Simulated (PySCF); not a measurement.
# C5H3F2O2: results and run times by method

C5H3F2O2 (SMILES [O-]c1occc1C(F)F) has 12 atoms, and is taken here with a charge of −1 and with spin multiplicity 1. An NMR calculation at the PBE0/IGLO-II level (216 basis functions) finished in 33 s in PySCF, on 1 thread of an Arm Neoverse V2. Every run below took under a minute.

Neighbour distances: C–F 1.39 Å, C–O 1.24 to 1.39 Å, C–C 1.35 to 1.45 Å, C–H 1.07 to 1.10 Å. TDDFT calculation with polarisability, run with PySCF 2.14.0 (with in-house routines). Settings: def2-SVPD (216 functions); density fitting. X3LYP (1 singlet and 2 triplets; Tamm–Dancoff) took 20 s on 1 thread of an Arm Neoverse V2. Result: lowest singlet excitation 3.73 eV, HOMO–LUMO gap 4.62 eV.

The geometry is the same as above. NMR calculation, run with PySCF 2.14.0 (with in-house routines). Settings: IGLO-II (216 functions); density fitting. PBE0 took 33 s on 1 thread of an Arm Neoverse V2. Result: mean C shielding 66.8 ppm, mean H shielding 25.90 ppm, HOMO–LUMO gap 5.85 eV.

Each time is the wall time of a single run on a host shared with other jobs, which makes it rough. The results hold for the settings shown, and need not be converged.
